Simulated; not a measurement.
# C2H3BO: results and run times by method

C2H3BO has 7 atoms, and is taken here with a charge of +1 and with spin multiplicity 2. A run at the CCSD(T)/def2-TZVPP level (166 basis functions) finished in 84 s, on 2 threads of an Arm Neoverse V2. Every run below took under five minutes.

Neighbour distances include: C–O 1.15 Å, C–C 1.33 Å, B–C 1.51 Å, C–H 1.08 Å. Single points, computed with an electronic-structure code. Settings: unrestricted. Each one ran with 2 threads of an Arm Neoverse V2.

| Method | Basis | Energy (hartree) | Correlation energy (hartree) | Wall time | Notes |
| --- | --- | --- | --- | --- | --- |
| PBE-D4 | def2-TZVPP (166 functions) | −177.53206 | – | 4.2 s |  |
| r²SCAN-D4 | def2-TZVPP (166 functions) | −177.65411 | – | 6.5 s |  |
| B3LYP-D4 | def2-TZVPP (166 functions) | −177.76573 | – | 3.6 s |  |
| PBE0-D4 | def2-TZVPP (166 functions) | −177.54004 | – | 3.0 s |  |
| ωB97M-V | def2-TZVPP (166 functions) | −177.68464 | – | 9.5 s |  |
| B2PLYP | def2-TZVPP (166 functions) | −177.61250 | – | 5.5 s | 4 frozen orbitals |
| MP2 | def2-QZVPP (318 functions) | −177.37240 | −0.61827 | 32 s | 4 frozen orbitals |
| CCSD(T) | def2-TZVPP (166 functions) | −177.38064 | −0.63431 | 84 s | 4 frozen orbitals |

No ratio to PBE-D4/def2-TZVPP is drawn for the higher levels, because of different settings or searches for a lower state.

The CCSD(T)/def2-TZVPP run was launched with `dft run in.yaml --threads 2 --pin off --events-out ev --progress --plain --max-ram 4352MiB`.

Times are wall-clock times, each measured once on a host shared with other jobs, which makes it rough. The times of the program are those of a development build of December 2026. Unless noted, its times include a search for a lower state from other starts. The results hold for the settings shown, and need not be converged.
